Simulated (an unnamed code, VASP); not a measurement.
# Al2As: results and run times by method

The system is a crystal of composition Al2As. A run at the r²SCAN level (6 atoms, 10×10×6 k mesh) took 4.5 min in VASP, with 1 MPI rank on an Intel Xeon 6975P-C (Granite Rapids).

Cell: 6 atoms, space group P4/nmm, edges of 3.771, 3.771 and 7.434 Å, angles of 90°, 17.62 Å³ per atom. Single points with forces and stress, computed with VASP 6.6.1. Settings: a 10×10×6 k mesh; no spin polarisation.

| Method | Basis | Gap (eV) | Pressure (GPa) | Largest force (eV/Å) | Wall time | Hardware | Notes |
| --- | --- | --- | --- | --- | --- | --- | --- |
| PBE | PAW (Al, As), 500 eV | none | 2.3 | 0.017 | 94 s | 1 MPI rank, Intel Xeon (Emerald Rapids) |  |
| r²SCAN | PAW (Al, As), 520 eV | none | −0.1 | 0.012 | 4.5 min | 1 MPI rank, Intel Xeon 6975P-C (Granite Rapids) | also fields on a grid |

No cost ratio is given, since the runs differ in hardware and settings. The time of r²SCAN includes a first step with PBE, which took 53 s.

Starting cell: 6 atoms, space group P4/nmm, edges of 3.951, 3.951 and 6.029 Å, angles of 90°, 15.69 Å³ per atom. Relaxation of cell and atoms, computed with the unnamed code. Settings: plane waves to 500 eV with PAW; a 4×4×4 k mesh; no spin polarisation; r²SCAN. Result: relaxed volume 17.58 Å³/atom, no gap.

Each step of the r²SCAN (VASP) run was launched with `mpirun -np 1 vasp_std > vasp.out`.

Each time is the wall time of a single run on a host shared with other jobs, which makes it rough. The unnamed code was a development build of December 2026. Results belong to these settings; their convergence is not shown here.
